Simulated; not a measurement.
# How long does PBE0 take for HfH4O4?

HfH4O4 has 9 atoms, and is taken here with a charge of +1 and with spin multiplicity 2. A run at the PBE0-D4/def2-TZVP level (188 basis functions) took 3.8 s, on 4 threads of an Arm Neoverse V2, building on an earlier run.

Neighbour distances: Hf–O 1.92 to 2.30 Å, O–O 1.48 Å, Hf–H 1.86 Å, O–H 0.96 to 0.97 Å. Single points, run with an electronic-structure code. Settings: def2-TZVP (188 functions); unrestricted; no search from other starts; core potential; started from an earlier run. Hardware for each run: 4 threads of an Arm Neoverse V2.
- PBE-D4: 2.9 s; energy −350.92336 hartree
- r²SCAN-D4: 6.0 s; energy −351.08110 hartree
- PBE0-D4: 3.8 s; energy −350.85341 hartree

No ratio to PBE-D4 is drawn for r²SCAN-D4 or PBE0-D4, because of a start from an earlier run.

The PBE0-D4 run was launched with `dft run in.yaml --threads 4 --pin off --events-out ev --progress --plain --max-ram 3916MiB`.

Each time is the wall time of a single run on a shared host, where other jobs can slow it. The program was a development build of December 2026, and later builds may differ in speed. The results hold for the settings shown, and need not be converged.
